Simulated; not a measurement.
# The cost of calculations on C5H6BrClO

C5H6BrClO (SMILES CC(Br)C(Cl)=CC=O) has 14 atoms, and is taken here as neutral and with spin multiplicity 1. A run at the CCSD(T)/def2-SVP level (164 basis functions) finished in 64 s, on 4 threads of an Arm Neoverse V2. Every run below took under five minutes.

Neighbour distances include: C–Br 1.99 Å, C–Cl 1.74 Å, C–O 1.21 Å, C–C 1.35 to 1.52 Å. Single points, run with an electronic-structure code. Hardware for each run: 4 threads of an Arm Neoverse V2.

| Method | Basis | Energy (hartree) | Correlation energy (hartree) | Wall time | Notes |
| --- | --- | --- | --- | --- | --- |
| MP2 | def2-TZVPP (360 functions) | −3301.20833 | −1.51562 | 14 s | 20 frozen orbitals |
| CCSD(T) | def2-SVP (164 functions) | −3300.23490 | −1.32004 | 64 s | 20 frozen orbitals |

No ratio is drawn from the two times, since the runs differ in settings.

Another geometry was used too. Neighbour distances include: C–Br 1.98 Å, C–Cl 1.72 Å, C–O 1.21 Å, C–C 1.34 to 1.52 Å. Single point, computed with an electronic-structure code. Settings: def2-SVP (164 functions); no search from other starts. r²SCAN-D4 took 2.4 s on 4 threads of an Arm Neoverse V2. Result: energy −3302.85613 hartree.

The CCSD(T)/def2-SVP run was launched with `dft run input.yaml --threads 4 --pin off --max-ram 7830MiB --events-out events.jsonl --progress --plain --runs-dir runs`.

Times are wall-clock times, each measured once on a shared host, where other jobs can slow it. The times of the program are those of a development build of December 2026. Unless noted, its times include a search for a lower state from other starts. Results belong to these settings; their convergence is not shown here.
